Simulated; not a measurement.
# C3H10Si: results and run times by method

C3H10Si has 14 atoms, and is taken here as neutral and with spin multiplicity 1. A run at the CCSD(T)/def2-TZVPP level (275 basis functions) finished in 2.4 min, on 4 threads of an Arm Neoverse V2. Every run below took under five minutes.

Neighbour distances: Si–C 1.70 Å, C–C 1.52 Å, Si–H 1.48 Å, C–H 1.08 to 1.09 Å. No bond of normal length joins CH4Si and C2H6, which come within 3.07 Å. The geometry need not be a minimum. Single points, run with an electronic-structure code. Hardware for each run: 4 threads of an Arm Neoverse V2.

| Method | Basis | Energy (hartree) | Correlation energy (hartree) | HOMO–LUMO gap (eV) | Wall time | Notes |
| --- | --- | --- | --- | --- | --- | --- |
| LDA | def2-TZVPP (275 functions) | −407.47396 | – | – | 1.1 s |  |
| PBE-D4 | def2-TZVPP (275 functions) | −409.49434 | – | – | 1.6 s |  |
| B97M-V | def2-TZVPP (275 functions) | −409.74863 | – | – | 8.0 s |  |
| r²SCAN-D4 | def2-TZVPP (275 functions) | −409.71196 | – | – | 3.4 s |  |
| HF | STO-3G (34 functions) | −403.52467 | – | – | 0.10 s |  |
| B3LYP-D4 | def2-TZVPP (275 functions) | −409.86973 | – | – | 2.2 s |  |
| PBE0-D4 | def2-TZVPP (275 functions) | −409.54539 | – | 5.40 | 2.5 s |  |
| ωB97M-V | def2-TZVPP (275 functions) | −409.70746 | – | – | 7.0 s |  |
| PBE-QIDH | def2-TZVPP (275 functions) | −409.43639 | – | – | 5.5 s | 8 frozen orbitals |
| MP2 | def2-QZVPP (541 functions) | −409.07122 | −0.71066 | – | 25 s | 8 frozen orbitals |
| RPA@PBE | def2-TZVPP (275 functions) | −409.49272 | −1.19095 | – | 6.0 s | 8 frozen orbitals |
| CCSD(T) | def2-TZVPP (275 functions) | −409.10303 | −0.75750 | – | 2.4 min | 8 frozen orbitals |

On like hardware and at like settings, PBE-QIDH/def2-TZVPP took about 3.4 times as long as PBE-D4/def2-TZVPP, RPA@PBE/def2-TZVPP about 3.8 times and CCSD(T)/def2-TZVPP about 89 times. No ratio to PBE-D4/def2-TZVPP is drawn for MP2/def2-QZVPP, since the runs differ in settings.

The CCSD(T)/def2-TZVPP run was launched with `dft run in.yaml --threads 4 --pin off --events-out ev --progress --plain --max-ram 9574MiB`.

Times are wall-clock times, each measured once on a shared host, where other jobs can slow it. The program was a development build of December 2026, and later builds may differ in speed. Unless noted, its times include a search for a lower state from other starts. The results hold for the settings shown, and need not be converged.
